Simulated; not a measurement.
# CH6FSSi: results and run times by method

CH6FSSi has 10 atoms, and is taken here with a charge of −1 and with spin multiplicity 1. A run at the CCSD(T)/def2-TZVPPD level (278 basis functions) finished in 22 s, on 8 threads of an Intel Xeon 6975P-C (Granite Rapids).

Neighbour distances include: Si–S 2.67 Å, Si–C 1.91 Å, C–F 1.42 Å, S–H 1.34 Å. The geometry need not be a minimum. Single points, computed with an electronic-structure code. Hardware for each run: 8 threads of an Intel Xeon 6975P-C (Granite Rapids).

| Method | Basis | Energy (hartree) | Correlation energy (hartree) | HOMO–LUMO gap (eV) | Wall time | Notes |
| --- | --- | --- | --- | --- | --- | --- |
| BLYP-D4 | def2-TZVPPD (278 functions) | −829.33505 | – | – | 0.95 s |  |
| PBE-D4 | def2-TZVPPD (278 functions) | −828.89009 | – | – | 0.85 s |  |
| B97M-V | def2-TZVPPD (278 functions) | −829.14937 | – | – | 2.7 s |  |
| r²SCAN-D4 | def2-TZVPPD (278 functions) | −829.23938 | – | – | 1.4 s |  |
| HF | STO-3G (34 functions) | −817.49141 | – | – | 0.10 s |  |
| B3LYP-D4 | def2-TZVPPD (278 functions) | −829.42249 | – | – | 1.1 s |  |
| PBE0-D4 | def2-TZVPPD (278 functions) | −828.95630 | – | 5.03 | 1.2 s |  |
| ωB97M-V | def2-TZVPPD (278 functions) | −829.25768 | – | – | 2.6 s |  |
| PBE-QIDH | def2-TZVPPD (278 functions) | −828.76286 | – | – | 2.2 s | 12 frozen orbitals |
| MP2 | def2-QZVPPD (482 functions) | −828.20662 | −0.83061 | – | 8.0 s | 12 frozen orbitals |
| RPA@PBE | def2-TZVPPD (278 functions) | −828.59698 | −1.30562 | – | 2.2 s | 12 frozen orbitals |
| CCSD(T) | def2-TZVPPD (278 functions) | −828.20452 | −0.85387 | – | 22 s | 12 frozen orbitals |

At the same numerical settings on the same kind of machine, PBE-QIDH/def2-TZVPPD took about 0.83 times as long as B97M-V/def2-TZVPPD, RPA@PBE/def2-TZVPPD about 0.81 times and CCSD(T)/def2-TZVPPD about 8.3 times. A ratio under one can come from fewer iterations or a quieter host. No ratio to B97M-V/def2-TZVPPD is drawn for MP2/def2-QZVPPD, since the runs differ in settings.

The CCSD(T)/def2-TZVPPD run was launched with `dft run in.yaml --threads 8 --pin off --events-out ev --progress --plain --max-ram 19148MiB`.

Each time is the wall time of a single run on a host shared with other jobs, which makes it rough. The times of the program are those of a development build of December 2026. Unless noted, its times include a search for a lower state from other starts. Results belong to these settings; their convergence is not shown here.
